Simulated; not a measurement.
# AlSi2H4Cl at 2 levels of theory: results, times and hardware

AlSi2H4Cl (SMILES [SiH][Al]([SiH3])[Cl]) has 8 atoms, and is taken here as neutral and with spin multiplicity 1. A run at the r²SCAN-D4/def2-SVP level (92 basis functions) needed 6.6 s, on 1 thread of an AMD EPYC (Zen 3). Every run below took under ten seconds.

Neighbour distances: Al–Cl 2.08 Å, Al–Si 2.39 to 2.46 Å, Si–H 1.48 to 1.53 Å. Single points, run with an electronic-structure code. Hardware for each run: 1 thread of an AMD EPYC (Zen 3).
- r²SCAN-D4 (def2-SVP, 92 functions; no search from other starts): 6.6 s; energy −1283.49038 hartree, HOMO–LUMO gap 1.53 eV
- HF (STO-3G, 40 functions): 0.81 s; energy −1267.14443 hartree

No ratio is drawn from the two times, since the runs differ in settings.

The r²SCAN-D4/def2-SVP run was launched with `dft run input.yaml --threads 1 --pin off --max-ram 2610MiB --events-out events.jsonl --progress --plain --runs-dir runs`.

Times are wall-clock times, each measured once on a shared host, where other jobs can slow it. The times of the program are those of a development build of December 2026. Unless noted, its times include a search for a lower state from other starts. The results hold for the settings shown, and need not be converged.
